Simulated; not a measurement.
# What PBE0 and CCSD(T) cost for AlBNH

AlBNH (SMILES N=[B][Al]) has 4 atoms, and is taken here as neutral and with spin multiplicity 1. A run at the CCSD(T)/def2-TZVPP level (118 basis functions) finished in 4.2 s, on 1 thread of an Intel Xeon Platinum 8488C (Sapphire Rapids). Every run below took under ten seconds.

Neighbour distances: Al–B 2.20 Å, B–N 1.25 Å, N–H 0.99 Å. Single points, computed with an electronic-structure code. Each one ran with 1 thread of an Intel Xeon Platinum 8488C (Sapphire Rapids).
- PBE0 (def2-TZVPD, 126 functions; also forces): 1.9 s; energy −322.41782 hartree, HOMO–LUMO gap 3.86 eV, dipole 0.08 D
- CCSD(T) (def2-TZVPP, 118 functions; 7 frozen orbitals): 4.2 s; energy −322.02653 hartree, correlation energy −0.38365 hartree

No ratio is drawn from the two times, since the runs differ in settings.

The CCSD(T)/def2-TZVPP run was launched with `dft run input.yaml --threads 1 --pin off --max-ram 2610MiB --events-out events.jsonl --progress --plain --runs-dir runs`.

Each time is the wall time of a single run on a shared host, where other jobs can slow it. The program was a development build of December 2026, and later builds may differ in speed. Unless noted, its times include a search for a lower state from other starts. The results hold for the settings shown, and need not be converged.
